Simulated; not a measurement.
# What PBE and r²SCAN cost for MoO2

The system is a crystal of composition MoO2. A relaxation of cell and atoms at the r²SCAN level (6 atoms, 8×8×12 k mesh) needed 5.6 min, on 1 thread of an Arm Neoverse V1. Every run below took under ten minutes.

Starting cell: 6 atoms, space group P4_2/mnm, edges of 4.667, 4.667 and 3.195 Å, angles of 90°, 11.59 Å³ per atom. Relaxations of cell and atoms, run with an electronic-structure code. Further output: populations. Settings: an 8×8×12 k mesh; spin-polarised.

| Method | Basis | Relaxed volume (Å³/atom) | Gap (eV) | Net moment (μB) | Wall time | Hardware |
| --- | --- | --- | --- | --- | --- | --- |
| PBE-D3(BJ) | PAW, 420 eV | 11.44 | none | 3.98 | 87 s | 1 thread, Intel Xeon Platinum 8559C (Emerald Rapids) |
| r²SCAN | PAW, 500 eV | 11.41 | none | 4.00 | 5.6 min | 1 thread, Arm Neoverse V1 |

No cost ratio is given, since the runs differ in hardware and settings.

The r²SCAN run was launched with `dft run input.yaml --threads 1 --pin off --max-ram 2560MiB --backend cpu --events-out ev --progress --plain --runs-dir out`.

Times are wall-clock times, each measured once on a host shared with other jobs, which makes it rough. The times of the program are those of a development build of December 2026. With spin, its times can include a search for a lower state. Some runs may not have reached the lowest state. Results belong to these settings; their convergence is not shown here.
